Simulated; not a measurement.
# Timings for Cd8Te5Se3: PBEsol and HSE06

The system is a periodic cell of composition Cd8Te5Se3. A run at the HSE06 level (64 atoms, 1×1×1 shifted k mesh) took 70 s, on one NVIDIA H100 GPU and 11 threads of an AMD EPYC 7R13 (Zen 3).

Cell: 64 atoms, space group P1, edges of 12.671 Å, angles of 90°, 31.79 Å³ per atom. Single point with forces, populations and analysis of states, computed with an electronic-structure code. Settings: plane waves to 420 eV with PAW; a 1×1×1 shifted k mesh; no spin polarisation; symmetry off. HSE06 took 70 s on one NVIDIA H100 GPU and 11 threads of an AMD EPYC 7R13 (Zen 3). Result: gap 2.44 eV, largest force 0.023 eV/Å.

Starting cell: 64 atoms, space group P1, edges of 12.668 Å, angles of 90°, 31.76 Å³ per atom. Relaxation of the atoms and part of the cell, run with an electronic-structure code. Further output: populations and fields on a grid. Settings: plane waves to 420 eV with PAW; a 1×1×1 shifted k mesh; no spin polarisation; symmetry off. PBEsol took 12 s on one NVIDIA H100 GPU and 11 threads of an AMD EPYC 7R13 (Zen 3). Result: relaxed volume 31.79 Å³/atom, gap 1.54 eV.

The HSE06 run was launched with `dft run in.yaml --threads 11 --pin off --max-ram 112100MiB --runs-dir r --events-out ev --progress --plain --backend cuda --devices 0, --max-vram 75GiB`.

Times are wall-clock times, each measured once on a shared host, where other jobs can slow it. Other jobs may have used the GPU too. The times of the program are those of a development build of December 2026. Gaps are read on the k mesh, which can miss the band edges. The results hold for the settings shown, and need not be converged.
